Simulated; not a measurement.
# CH5NOSeSi: results and run times by method

CH5NOSeSi (SMILES N[SiH2]C(O)=[Se]) has 10 atoms, and is taken here as neutral and with spin multiplicity 1. A run at the CCSD(T)/def2-TZVPP level (253 basis functions) took 4.1 min, on 4 threads of an Arm Neoverse V1.

Neighbour distances include: C–Se 1.78 Å, Si–N 1.70 Å, Si–C 1.90 Å, C–O 1.32 Å. Single points, computed with an electronic-structure code. Each run used 4 threads of an Arm Neoverse V1.

| Method | Basis | Energy (hartree) | Correlation energy (hartree) | HOMO–LUMO gap (eV) | Dipole (D) | Wall time | Notes |
| --- | --- | --- | --- | --- | --- | --- | --- |
| BLYP-D4 | def2-TZVPP (253 functions) | −2862.24687 | – | 2.50 | – | 2.5 s |  |
| revPBE-D4 | def2-TZVPP (253 functions) | −2861.95199 | – | 2.54 | – | 2.3 s |  |
| B97M-V | def2-TZVPP (253 functions) | −2861.69084 | – | 2.94 | – | 11 s |  |
| r²SCAN-D4 | def2-TZVPP (253 functions) | −2862.11306 | – | 2.81 | 1.00 | 6.0 s | also forces |
| HSE06-D4 | def2-TZVPP (253 functions) | −2861.63390 | – | 3.68 | – | 4.2 s |  |
| PBE0-D4 | def2-TZVPP (253 functions) | −2861.64597 | – | 4.45 | – | 3.9 s |  |
| r²SCAN0-D4 | def2-TZVPP (253 functions) | −2862.07415 | – | 4.64 | – | 6.5 s |  |
| B2PLYP | def2-TZVPP (253 functions) | −2861.61313 | – | – | – | 7.5 s | 17 frozen orbitals |
| MP2 | def2-QZVPP (480 functions) | −2860.38813 | −1.36009 | – | – | 33 s | 17 frozen orbitals |
| RPA@PBE | def2-TZVPP (253 functions) | −2860.47550 | −1.58497 | – | – | 8.0 s | 17 frozen orbitals |
| CCSD(T) | def2-TZVPP (253 functions) | −2860.03667 | −1.07306 | – | – | 4.1 min | 17 frozen orbitals |

At the same numerical settings on the same kind of machine, B2PLYP/def2-TZVPP took about 3.1 times as long as BLYP-D4/def2-TZVPP, RPA@PBE/def2-TZVPP about 3.3 times and CCSD(T)/def2-TZVPP about 100 times. No ratio to BLYP-D4/def2-TZVPP is drawn for r²SCAN-D4/def2-TZVPP or MP2/def2-QZVPP, since the runs differ in settings.

The CCSD(T)/def2-TZVPP run was launched with `dft run in.yaml --threads 4 --pin off --events-out ev --progress --plain --max-ram 10444MiB`.

Each time is the wall time of a single run on a host shared with other jobs, which makes it rough. The program was a development build of December 2026, and later builds may differ in speed. Unless noted, its times include a search for a lower state from other starts. The results hold for the settings shown, and need not be converged.
